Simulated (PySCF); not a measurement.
How long does CAM-B3LYP take for C8H13BSi?

C8H13BSi (SMILES C=C1CC(C#CC)B[SiH]1C) has 23 atoms, and is taken here as neutral and with spin multiplicity 1. An NMR calculation at the CAM-B3LYP/pcSseg-1 level (242 basis functions) took 98 s in PySCF, on 1 thread of an Intel Xeon Platinum 8259CL (Cascade Lake). Every run below took under five minutes.

Neighbour distances include: Si–C 1.91 Å, B–Si 1.96 Å, C–C 1.20 to 1.55 Å, B–C 1.58 Å. NMR calculations, computed with PySCF 2.14.0 (with in-house routines). Settings: pcSseg-1 (242 functions); density fitting. Each one ran with 1 thread of an Intel Xeon Platinum 8259CL (Cascade Lake).

Method     Mean C shielding (ppm)  Mean H shielding (ppm)  HOMO–LUMO gap (eV)  Wall time  Notes
BLYP       107.6                   28.53                   2.78                41 s       continuum solvent, chloroform
CAM-B3LYP  114.5                   28.58                   7.39                98 s       continuum solvent, methanol
mPW1PW91   116.0                   28.49                   4.94                69 s       continuum solvent, tetrahydrofuran

No ratio to BLYP is drawn for CAM-B3LYP or mPW1PW91, since the runs differ in settings.

Each time is the wall time of a single run on a host shared with other jobs, which makes it rough. Results belong to these settings; their convergence is not shown here.
